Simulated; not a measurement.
# C5H9BO at 2 levels of theory: results, times and hardware

C5H9BO (SMILES C=CC1BCCO1) has 16 atoms, and is taken here as neutral and with spin multiplicity 1. A run at the r²SCAN-D4/def2-SVP level (143 basis functions) needed 1.5 s, on 4 threads of an Arm Neoverse V2. Every run below took under ten seconds.

Neighbour distances include: C–O 1.41 to 1.43 Å, C–C 1.32 to 1.54 Å, B–C 1.57 to 1.59 Å, C–H 1.08 to 1.10 Å. Single points, run with an electronic-structure code. Hardware for each run: 4 threads of an Arm Neoverse V2.

| Method | Basis | Energy (hartree) | Wall time | Notes |
| --- | --- | --- | --- | --- |
| r²SCAN-D4 | def2-SVP (143 functions) | −295.57202 | 1.5 s | no search from other starts |
| HF | STO-3G (44 functions) | −290.45411 | 0.14 s |  |

No ratio is drawn from the two times, since the runs differ in settings.

The r²SCAN-D4/def2-SVP run was launched with `dft run input.yaml --threads 4 --pin off --max-ram 7830MiB --events-out events.jsonl --progress --plain --runs-dir runs`.

Each time is the wall time of a single run on a shared host, where other jobs can slow it. The times of the program are those of a development build of December 2026. Unless noted, its times include a search for a lower state from other starts. The results hold for the settings shown, and need not be converged.
